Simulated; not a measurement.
# What PBE and PBE0 cost for C13H11IO3S

C13H11IO3S has 29 atoms, and is taken here with a charge of −1 and with spin multiplicity 2. A run at the PBE0-D4/def2-TZVP level (649 basis functions) needed 7.5 s, on one NVIDIA H100 GPU and 2 threads of an AMD EPYC 7R13 (Zen 3), building on an earlier run.

Neighbour distances include: C–I 2.16 to 2.65 Å, S–O 1.49 to 1.53 Å, C–S 1.83 Å, C–C 1.39 to 1.48 Å. No bond of normal length joins CH3O3S and C12H8I, which come within 2.21 Å. Single points, computed with an electronic-structure code. Settings: def2-TZVP (649 functions); unrestricted; no search from other starts; density fitting; core potential; started from an earlier run. Each one ran with one NVIDIA H100 GPU and 2 threads of an AMD EPYC 7R13 (Zen 3).

| Method | Energy (hartree) | Wall time |
| --- | --- | --- |
| PBE-D4 | −1422.87479 | 5.5 s |
| PBE0-D4 | −1422.94334 | 7.5 s |

No ratio is drawn from the two times, because of a start from an earlier run.

The PBE0-D4 run was launched with `dft run in.yaml --threads 2 --pin off --events-out ev --progress --plain --max-ram 20480MiB --backend cuda --devices 0, --max-vram 18GiB`.

Times are wall-clock times, each measured once on a host shared with other jobs, which makes it rough. Other jobs may have used the GPU too. The program was a development build of December 2026, and later builds may differ in speed. Results belong to these settings; their convergence is not shown here.
